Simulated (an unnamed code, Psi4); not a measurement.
# The cost of calculations on RbF

RbF has 2 atoms, and is taken here with a charge of −1 and with spin multiplicity 2. A run at the MP2/def2-QZVP level (106 basis functions) took 2.7 s in Psi4, on 1 thread of an Intel Xeon 6975P-C (Granite Rapids).

Neighbour distances: Rb–F 2.34 Å. Single point, run with the unnamed code. Settings: def2-SVP (38 functions); unrestricted; core potential; CCSD(T) (1 frozen orbital). Result: energy −123.45098 hartree, correlation energy −0.26273 hartree.

Another geometry was used too. Neighbour distances: Rb–F 2.20 Å. Single point, computed with Psi4 1.11. Settings: def2-QZVP (106 functions); unrestricted; density fitting; core potential; density fitting for correlation. MP2 (1 frozen orbital) took 2.7 s on 1 thread of an Intel Xeon 6975P-C (Granite Rapids). Result: energy −123.78568 hartree, correlation energy −0.45949 hartree.

The MP2/def2-QZVP run was launched with `python calc.py`.

Each time is the wall time of a single run on a host shared with other jobs, which makes it rough. Results belong to these settings; their convergence is not shown here.
